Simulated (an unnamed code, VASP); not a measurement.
The cost of calculations on YCuF4

The system is a crystal of composition YCuF4. A relaxation of cell and atoms at the r²SCAN+rVV10 level (6 atoms, 8×8×8 k mesh) needed 69 s in the unnamed code, on 2 threads of an Arm Neoverse V2.

Starting cell: 6 atoms, space group R-3m, edges of 6.441 Å, angles of 34.9°, 13.04 Å³ per atom. Relaxation of cell and atoms, computed with the unnamed code. Further output: fields on a grid. Settings: plane waves to 500 eV with PAW; an 8×8×8 k mesh; no spin polarisation. r²SCAN+rVV10 took 69 s on 2 threads of an Arm Neoverse V2. Result: relaxed volume 12.97 Å³/atom, gap 0.75 eV.

Another cell: 6 atoms, edges of 7.550, 8.519 and 7.553 Å, angles of 27.3°, 29.9° and 27.3°, 15.87 Å³ per atom. Single point with forces and stress, run with VASP 6.6.1. Settings: plane waves to 600 eV with PAW (Cu, F, Y_sv); a 6×6×6 k mesh; no spin polarisation; PBEsol. Result: gap 2.36 eV, pressure 0.0 GPa, largest force 0.121 eV/Å.

The r²SCAN+rVV10 run was launched with:
    dft run input.yaml --threads 2 --pin off --max-ram 2211MiB --backend cpu --events-out ev --progress --plain --runs-dir out

Each time is the wall time of a single run on a shared host, where other jobs can slow it. The unnamed code was a development build of December 2026, and later builds may differ in speed. Gaps are read on the k mesh, which can miss the band edges. Results belong to these settings; their convergence is not shown here.
